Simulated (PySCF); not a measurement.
# How long does PBE0 take for C5H12BN?

C5H12BN (SMILES CCBNC1CC1) has 19 atoms, and is taken here as neutral and with spin multiplicity 1. An NMR calculation at the PBE0/pcSseg-1 level (179 basis functions) finished in 47 s in PySCF, on 1 thread of an Intel Xeon at 2.7 GHz.

Neighbour distances include: C–N 1.42 Å, C–C 1.50 to 1.53 Å, B–N 1.38 Å, B–C 1.59 Å. NMR calculations, computed with PySCF 2.14.0 (with in-house routines). Settings: density fitting. Each run used 1 thread of an Intel Xeon at 2.7 GHz.
- KT3 (6-31G, 87 functions; also fields on a grid): 22 s; mean C shielding 180.6 ppm, mean H shielding 31.55 ppm, HOMO–LUMO gap 5.80 eV
- PBE0 (pcSseg-1, 179 functions; also field gradients): 47 s; mean C shielding 170.2 ppm, mean H shielding 30.25 ppm, HOMO–LUMO gap 7.66 eV

No cost ratio is given, since the runs differ in settings.

Each time is the wall time of a single run on a shared host, where other jobs can slow it. The results hold for the settings shown, and need not be converged.
